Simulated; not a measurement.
# CH4AlFO2: results and run times by method

CH4AlFO2 has 9 atoms, and is taken here with a charge of +1 and with spin multiplicity 2. A run at the B97/cc-pVTZ-DK level (210 basis functions) finished in 45 s, on 2 threads of an Arm Neoverse V2.

Neighbour distances include: Al–O 1.69 to 1.70 Å, C–F 1.39 Å, C–O 1.35 Å, Al–H 1.56 Å. Single point with forces, run with an electronic-structure code. Settings: cc-pVTZ-DK (210 functions); unrestricted. B97 took 45 s on 2 threads of an Arm Neoverse V2. Result: energy −533.57979 hartree.

Another geometry was used too. Neighbour distances include: Al–O 1.66 to 1.71 Å, C–F 1.49 Å, C–O 1.37 Å, Al–H 1.58 Å. The geometry need not be a minimum. Single point with forces, computed with an electronic-structure code. Settings: aug-pcseg-2 (326 functions); restricted open-shell; scalar-relativistic. B97M-V took 2.5 min on 2 threads of an Arm Neoverse V2. Result: energy −533.52260 hartree.

The B97/cc-pVTZ-DK run was launched with `dft run in.yaml --threads 2 --pin off --events-out ev --progress --plain --max-ram 4352MiB`.

Times are wall-clock times, each measured once on a shared host, where other jobs can slow it. The times of the program are those of a development build of December 2026. Unless noted, its times include a search for a lower state from other starts. Results belong to these settings; their convergence is not shown here.
